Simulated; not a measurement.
Timings for CaTi2O4: PBE, r²SCAN and more

The system is a crystal of composition CaTi2O4. A relaxation of cell and atoms at the r²SCAN level (14 atoms, 6×6×2 k mesh) took 52 s, on 8 threads of an AMD EPYC 7R43 (Zen 3). Every run below took under five minutes.

Starting cell: 14 atoms, space group Cmcm, edges of 5.110, 5.110 and 9.976 Å, angles of 90°, 90° and 144.3°, 10.87 Å³ per atom. Relaxations of cell and atoms, computed with an electronic-structure code. Settings: a 6×6×2 k mesh; no spin polarisation.

Method  Basis        Relaxed volume (Å³/atom)  Gap (eV)  Wall time  Hardware
PBE     PAW, 420 eV  10.89                     none      40 s       4 threads, Arm Neoverse V1
PBEsol  PAW, 420 eV  10.49                     none      61 s       4 threads, Intel Xeon at 2.5 GHz (Skylake/Cascade Lake)
r²SCAN  PAW, 500 eV  10.68                     none      52 s       8 threads, AMD EPYC 7R43 (Zen 3)

No ratio to PBE is drawn for r²SCAN, since the runs differ in hardware and settings.

The r²SCAN run was launched with:
    dft run input.yaml --threads 8 --pin off --max-ram 22528MiB --backend cpu --events-out ev --progress --plain --runs-dir out

Times are wall-clock times, each measured once on a host shared with other jobs, which makes it rough. The program was a development build of December 2026, and later builds may differ in speed. Results belong to these settings; their convergence is not shown here.
